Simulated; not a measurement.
# Timings for B2SiH3Br: PBE and B3LYP

B2SiH3Br has 7 atoms, and is taken here as neutral and with spin multiplicity 1. A geometry optimisation at the B3LYP-D4/def2-SVP level (93 basis functions) took 20 s, on 1 thread of an Intel Xeon 6975P-C (Granite Rapids).

Neighbour distances at the start include: B–Br 1.85 Å, B–Si 1.89 Å, B–B 1.55 Å, Si–H 1.50 to 1.51 Å. Geometry optimisations, run with an electronic-structure code. Settings: def2-SVP (93 functions). Each run used 1 thread of an Intel Xeon 6975P-C (Granite Rapids).
- PBE-D4: 5.2 s; energy −2914.04076 hartree, dipole 1.62 D
- B3LYP-D4: 20 s; energy −2914.71697 hartree, dipole 1.67 D

No ratio is drawn from the two times, because of possibly different numbers of steps.

The B3LYP-D4 run was launched with `dft run input.yaml --threads 1 --pin off --max-ram 2560MiB --backend cpu --events-out ev --progress --plain --runs-dir out`.

Each time is the wall time of a single run on a host shared with other jobs, which makes it rough. The times of the program are those of a development build of December 2026. Unless noted, its times include a search for a lower state from other starts. The results hold for the settings shown, and need not be converged.
